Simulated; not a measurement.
# How long does CCSD(T) take for GaH5SeS?

GaH5SeS has 8 atoms, and is taken here as neutral and with spin multiplicity 1. A run at the CCSD(T)/def2-TZVPP level (208 basis functions) finished in 93 s, on 4 threads of an Arm Neoverse V1.

Neighbour distances include: Ga–Se 2.37 Å, Ga–S 2.65 Å, Se–H 1.47 Å, Ga–H 1.57 Å. The geometry need not be a minimum. Single points, run with an electronic-structure code. Each one ran with 4 threads of an Arm Neoverse V1.

| Method | Basis | Energy (hartree) | Correlation energy (hartree) | HOMO–LUMO gap (eV) | Wall time | Notes |
| --- | --- | --- | --- | --- | --- | --- |
| LDA | def2-TZVPP (208 functions) | −4719.78285 | – | – | 1.0 s |  |
| PBE-D4 | def2-TZVPP (208 functions) | −4726.82196 | – | – | 1.6 s |  |
| B97M-V | def2-TZVPP (208 functions) | −4726.74489 | – | – | 7.5 s |  |
| r²SCAN-D4 | def2-TZVPP (208 functions) | −4727.60229 | – | – | 3.7 s |  |
| HF | STO-3G (50 functions) | −4670.54608 | – | – | 0.20 s |  |
| B3LYP-D4 | def2-TZVPP (208 functions) | −4727.77251 | – | – | 2.5 s |  |
| PBE0-D4 | def2-TZVPP (208 functions) | −4726.97612 | – | 6.18 | 2.9 s |  |
| ωB97M-V | def2-TZVPP (208 functions) | −4727.37132 | – | – | 7.5 s |  |
| B2PLYP | def2-TZVPP (208 functions) | −4726.77186 | – | – | 4.4 s | 23 frozen orbitals |
| MP2 | def2-QZVPP (398 functions) | −4724.95731 | −1.27811 | – | 17 s | 23 frozen orbitals |
| RPA@PBE | def2-TZVPP (208 functions) | −4724.67382 | −1.15868 | – | 3.5 s | 23 frozen orbitals |
| CCSD(T) | def2-TZVPP (208 functions) | −4724.35448 | −0.77443 | – | 93 s | 23 frozen orbitals |

At the same numerical settings on the same kind of machine, B2PLYP/def2-TZVPP took about 2.7 times as long as PBE-D4/def2-TZVPP, RPA@PBE/def2-TZVPP about 2.1 times and CCSD(T)/def2-TZVPP about 56 times. No ratio to PBE-D4/def2-TZVPP is drawn for MP2/def2-QZVPP, since the runs differ in settings.

The CCSD(T)/def2-TZVPP run was launched with `dft run in.yaml --threads 4 --pin off --events-out ev --progress --plain --max-ram 9574MiB`.

Each time is the wall time of a single run on a host shared with other jobs, which makes it rough. The program was a development build of December 2026, and later builds may differ in speed. Unless noted, its times include a search for a lower state from other starts. Results belong to these settings; their convergence is not shown here.
